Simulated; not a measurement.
# The cost of calculations on CH2OSi2

CH2OSi2 (SMILES [CH2][Si]O[Si]) has 6 atoms, and is taken here as neutral and with spin multiplicity 3, which need not be its ground state. A run at the r²SCAN-D4/def2-SVP level (74 basis functions) took 2.4 s, on 1 thread of an Intel Xeon 6975P-C (Granite Rapids).

Neighbour distances: Si–O 1.63 Å, Si–C 1.81 Å, C–H 1.09 Å. Single points, run with an electronic-structure code. Settings: unrestricted. Hardware for each run: 1 thread of an Intel Xeon 6975P-C (Granite Rapids).
- r²SCAN-D4 (def2-SVP, 74 functions; no search from other starts): 2.4 s; energy −693.03547 hartree
- HF (STO-3G, 30 functions): 0.38 s; energy −683.49046 hartree

No ratio is drawn from the two times, since the runs differ in settings. ⟨S²⟩ of the unrestricted determinant reaches 2.15, against 2.00 for a pure spin state.

The r²SCAN-D4/def2-SVP run was launched with `dft run input.yaml --threads 1 --pin off --max-ram 2610MiB --events-out events.jsonl --progress --plain --runs-dir runs`.

Each time is the wall time of a single run on a host shared with other jobs, which makes it rough. The times of the program are those of a development build of December 2026. Unless noted, its times include a search for a lower state from other starts. Results belong to these settings; their convergence is not shown here.
